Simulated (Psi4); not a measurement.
# BNH3O at 5 levels of theory: results, times and hardware

BNH3O has 6 atoms, and is taken here with a charge of −1 and with spin multiplicity 1. A run at the B2PLYP/aug-cc-pVDZ level (96 basis functions) needed 29 s in Psi4, on 1 thread of an Intel Xeon Platinum 8259CL (Cascade Lake).

Neighbour distances: B–O 1.36 Å, B–N 1.39 Å, O–H 0.96 Å, N–H 1.00 to 1.01 Å. Single points, run with Psi4 1.11. Hardware for each run: 1 thread of an Intel Xeon Platinum 8259CL (Cascade Lake).
- HF (3-21G, 33 functions; also forces): 3.9 s; energy −154.79362 hartree, HOMO–LUMO gap 10.93 eV
- B3LYP (6-31G*, 51 functions; Cartesian functions; also forces): 19 s; energy −156.55805 hartree, HOMO–LUMO gap 3.24 eV
- HSE06 (aug-cc-pVDZ, 96 functions; also forces): 1.9 min; energy −156.50561 hartree, HOMO–LUMO gap 1.26 eV
- ωB97M-V (aug-cc-pVDZ, 96 functions): 3.4 min; energy −156.61575 hartree, HOMO–LUMO gap 4.22 eV
- B2PLYP (aug-cc-pVDZ, 96 functions; 3 frozen orbitals): 29 s; energy −156.53041 hartree

At the same numerical settings on the same kind of machine, B2PLYP/aug-cc-pVDZ took about 0.14 times as long as ωB97M-V/aug-cc-pVDZ. A ratio under one can come from fewer iterations or a quieter host. The highest filled level lies above zero in at least one run, where the extra charge is then held only by the finite basis.

The B2PLYP/aug-cc-pVDZ run was launched with `psi4 --qcschema job.json -n 1 --memory 1600MB`.

Each time is the wall time of a single run on a host shared with other jobs, which makes it rough. Results belong to these settings; their convergence is not shown here.
